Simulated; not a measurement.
Timings for C3H9N6Yb: BLYP and B3LYP5

C3H9N6Yb has 19 atoms, and is taken here with a charge of +1 and with spin multiplicity 1. A run at the B3LYP5/def2-mTZVP level (270 basis functions) took 34 s, on 4 threads of an Arm Neoverse V1.

Neighbour distances include: Yb–N 2.36 to 2.38 Å, Yb–C 2.74 to 2.76 Å, C–N 1.33 Å, N–H 1.02 Å. Single points with forces, computed with an electronic-structure code. Settings: def2-mTZVP (270 functions); core potential. Each one ran with 4 threads of an Arm Neoverse V1.

Method  Energy (hartree)  Wall time  Notes
BLYP    −1607.49142       92 s
B3LYP5  −1607.10695       34 s       no search from other starts

No cost ratio is given, since the runs differ in settings.

The B3LYP5 run was launched with:
    dft run in.yaml --threads 4 --pin off --events-out ev --progress --plain --max-ram 6963MiB

Times are wall-clock times, each measured once on a host shared with other jobs, which makes it rough. The times of the program are those of a development build of December 2026. Unless noted, its times include a search for a lower state from other starts. The results hold for the settings shown, and need not be converged.
